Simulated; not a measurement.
# Cu4Al6: results and run times by method

Cu4Al6 has 10 atoms, and is taken here as neutral and with spin multiplicity 1. A run at the MP2/def2-SVP level (232 basis functions) finished in 15 s, on 4 threads of an Intel Xeon Platinum 8488C (Sapphire Rapids), building on an earlier run. Every run below took under a minute.

Neighbour distances: Cu–Cu 2.49 Å, Cu–Al 2.40 to 2.56 Å, Al–Al 2.59 to 2.81 Å. Single points, run with an electronic-structure code. Settings: no search from other starts; started from an earlier run. Each run used 4 threads of an Intel Xeon Platinum 8488C (Sapphire Rapids).
- PBE-D4 (def2-TZVP, 402 functions; also forces): 14 s; energy −8015.26675 hartree, HOMO–LUMO gap 0.43 eV, dipole 0.30 D
- r²SCAN-D4 (def2-TZVP, 402 functions): 25 s; energy −8016.78327 hartree, HOMO–LUMO gap 0.51 eV
- HF (def2-TZVP, 402 functions): 44 s; energy −8007.21183 hartree, HOMO–LUMO gap 5.00 eV
- PBE0-D4 (def2-TZVP, 402 functions): 49 s; energy −8015.31239 hartree, HOMO–LUMO gap 1.53 eV
- MP2 (def2-SVP, 232 functions; 66 frozen orbitals): 15 s; energy −8007.68693 hartree, correlation energy −1.87747 hartree

No ratio to PBE-D4/def2-TZVP is drawn for r²SCAN-D4/def2-TZVP, PBE0-D4/def2-TZVP or MP2/def2-SVP, since the runs differ in settings.

The MP2/def2-SVP run was launched with `dft run in.yaml --threads 4 --pin off --events-out ev --progress --plain --max-ram 9574MiB`.

Each time is the wall time of a single run on a shared host, where other jobs can slow it. The times of the program are those of a development build of December 2026. The results hold for the settings shown, and need not be converged.
